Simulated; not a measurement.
# C4H5O at 11 levels of theory: results, times and hardware

C4H5O has 10 atoms, and is taken here as neutral and with spin multiplicity 2. A run at the CCSD(T)/def2-SVP level (95 basis functions) took 6.3 s, on 8 threads of an Arm Neoverse V2. Every run below took under ten seconds.

Neighbour distances: C–O 1.18 Å, C–C 1.34 to 1.50 Å, C–H 1.10 Å. Single points, run with an electronic-structure code. Settings: def2-SVP (95 functions); unrestricted. Each run used 8 threads of an Arm Neoverse V2.

| Method | Energy (hartree) | Correlation energy (hartree) | Wall time | Notes |
| --- | --- | --- | --- | --- |
| BLYP | −230.32186 | – | 0.68 s |  |
| PBE | −230.12206 | – | 0.72 s |  |
| r²SCAN | −230.27100 | – | 1.5 s |  |
| HF | −229.00624 | – | 1.0 s |  |
| B3LYP | −230.40849 | – | 0.74 s |  |
| PBE0-D4 | −230.14190 | – | 0.72 s |  |
| ωB97M-V | −230.30357 | – | 2.5 s |  |
| B2PLYP | −230.16549 | – | 1.2 s | 5 frozen orbitals |
| MP2 | −229.69280 | −0.68656 | 0.94 s | 5 frozen orbitals |
| RPA@PBE | −230.07721 | −1.11377 | 1.0 s | 5 frozen orbitals |
| CCSD(T) | −229.76777 | −0.76154 | 6.3 s | 5 frozen orbitals |

No ratio to PBE is drawn for the higher levels, because of different settings or searches for a lower state. MP2 gives 90 % of the correlation energy of CCSD(T).

The CCSD(T) run was launched with `dft run job.yaml --threads 8 --pin off --max-ram 17400MiB --events-out events.jsonl --progress --plain --runs-dir runs`.

Each time is the wall time of a single run on a host shared with other jobs, which makes it rough. The times of the program are those of a development build of December 2026. Unless noted, its times include a search for a lower state from other starts. The results hold for the settings shown, and need not be converged.
